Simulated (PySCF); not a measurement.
# C4H9O3 at 2 levels of theory: results, times and hardware

C4H9O3 (SMILES COCCC([O-])O) has 16 atoms, and is taken here with a charge of −1 and with spin multiplicity 1. An NMR calculation at the PBE0/pcSseg-1 level (164 basis functions) finished in 25 s in PySCF, on 1 thread of an Arm Neoverse N1.

Neighbour distances: C–O 1.30 to 1.48 Å, C–C 1.50 to 1.55 Å, O–H 0.97 Å, C–H 1.10 to 1.14 Å. NMR calculation, run with PySCF 2.14.0 (with in-house routines). Settings: pcSseg-1 (164 functions); density fitting. PBE0 took 25 s on 1 thread of an Arm Neoverse N1. Result: mean C shielding 111.3 ppm, mean H shielding 28.76 ppm, HOMO–LUMO gap 4.73 eV.

The geometry is the same as above. Single point, run with PySCF 2.14.0 (with in-house routines). Settings: ma-def2-SVP (171 functions); density fitting. ωB97X-D3(BJ) took 14 s on 1 thread of an Arm Neoverse N1. Result: energy −383.37576 hartree, HOMO–LUMO gap 7.45 eV.

Times are wall-clock times, each measured once on a shared host, where other jobs can slow it. Results belong to these settings; their convergence is not shown here.
